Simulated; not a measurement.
# The cost of calculations on TlCl

The system is a periodic cell of composition TlCl. A run at the r²SCAN level (4 atoms, 6×6×4 k mesh) took 17 s, on 1 thread of an Intel Xeon 6975P-C (Granite Rapids), building on an earlier run. Every run below took under five minutes.

Cell: 4 atoms, edges of 5.088, 5.048 and 7.273 Å, angles of 90°, 46.70 Å³ per atom. Single points, computed with an electronic-structure code. Settings: a 6×6×4 k mesh; no spin polarisation. Hardware for each run: 1 thread of an Intel Xeon 6975P-C (Granite Rapids).

| Method | Basis | Gap (eV) | Pressure (GPa) | Largest force (eV/Å) | Wall time | Notes |
| --- | --- | --- | --- | --- | --- | --- |
| PBE | PAW, 420 eV | 3.26 | 0.0 | 0.010 | 67 s | also forces, stress, bands on a path, DOS, Bader charges, populations and fields on a grid |
| PBEsol | PAW, 420 eV | 3.23 | −0.9 | 0.010 | 62 s | also forces, stress, bands on a path, DOS, Bader charges, populations and fields on a grid |
| r²SCAN | PAW, 500 eV | 3.59 | – | – | 17 s | started from an earlier run; also analysis of states |

No ratio to PBE is drawn for r²SCAN, since the runs differ in settings.

The r²SCAN run was launched with `dft run input.yaml --threads 1 --pin off --max-ram 2560MiB --backend cpu --events-out ev --progress --plain --runs-dir out`.

Times are wall-clock times, each measured once on a shared host, where other jobs can slow it. The times of the program are those of a development build of December 2026. Gaps are read on the k mesh, which can miss the band edges. The results hold for the settings shown, and need not be converged.
